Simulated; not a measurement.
# What r²SCAN and CCSD(T) cost for C3H4F2O

C3H4F2O (SMILES FC1(F)CCO1) has 10 atoms, and is taken here as neutral and with spin multiplicity 1. A run at the CCSD(T)/def2-SVP level (104 basis functions) needed 18 s, on 2 threads of an Intel Xeon at 2.5 GHz (Skylake/Cascade Lake). Every run below took under a minute.

Neighbour distances: C–F 1.35 Å, C–O 1.38 to 1.45 Å, C–C 1.53 to 1.54 Å, C–H 1.10 Å. Single points, computed with an electronic-structure code. Hardware for each run: 2 threads of an Intel Xeon at 2.5 GHz (Skylake/Cascade Lake).
- MP2 (def2-TZVPP, 242 functions; 6 frozen orbitals): 9.9 s; energy −391.03467 hartree, correlation energy −1.21794 hartree
- CCSD(T) (def2-SVP, 104 functions; 6 frozen orbitals): 18 s; energy −390.35477 hartree, correlation energy −1.00990 hartree

No ratio is drawn from the two times, since the runs differ in settings.

Another geometry was used too. Neighbour distances: C–F 1.35 Å, C–O 1.37 to 1.44 Å, C–C 1.52 to 1.54 Å, C–H 1.09 Å. Single point, computed with an electronic-structure code. Settings: def2-SVP (104 functions); no search from other starts. r²SCAN-D4 took 2.7 s on 2 threads of an Intel Xeon at 2.5 GHz (Skylake/Cascade Lake). Result: energy −391.12711 hartree, HOMO–LUMO gap 9.09 eV.

The CCSD(T)/def2-SVP run was launched with `dft run input.yaml --threads 2 --pin off --max-ram 5220MiB --events-out events.jsonl --progress --plain --runs-dir runs`.

Times are wall-clock times, each measured once on a host shared with other jobs, which makes it rough. The program was a development build of December 2026, and later builds may differ in speed. Unless noted, its times include a search for a lower state from other starts. The results hold for the settings shown, and need not be converged.
